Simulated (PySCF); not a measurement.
# Timings for C3H3ClO2: BHandHLYP and B3LYP

C3H3ClO2 (SMILES O=CC(Cl)=CO) has 9 atoms, and is taken here as neutral and with spin multiplicity 1. An NMR calculation at the B3LYP/pcSseg-1 level (124 basis functions) took 10 s in PySCF, on 1 thread of an Intel Xeon Platinum 8488C (Sapphire Rapids).

Neighbour distances include: C–Cl 1.74 Å, C–O 1.21 to 1.33 Å, C–C 1.35 to 1.48 Å, O–H 0.97 Å. NMR calculation, run with PySCF 2.14.0 (with in-house routines). Settings: pcSseg-1 (124 functions); density fitting. B3LYP took 10 s on 1 thread of an Intel Xeon Platinum 8488C (Sapphire Rapids). Result: mean C shielding 21.6 ppm, mean H shielding 24.12 ppm, HOMO–LUMO gap 4.98 eV.

Another geometry was used too. Neighbour distances include: C–Cl 1.73 Å, C–O 1.20 to 1.33 Å, C–C 1.35 to 1.46 Å, O–H 0.97 Å. NMR calculation, computed with PySCF 2.14.0 (with in-house routines). Settings: pcSseg-1 (124 functions); density fitting. BHandHLYP took 5.7 s on 1 thread of an Intel Xeon 6975P-C (Granite Rapids). Result: mean C shielding 29.2 ppm, mean H shielding 23.97 ppm, HOMO–LUMO gap 7.55 eV.

Times are wall-clock times, each measured once on a shared host, where other jobs can slow it. The results hold for the settings shown, and need not be converged.
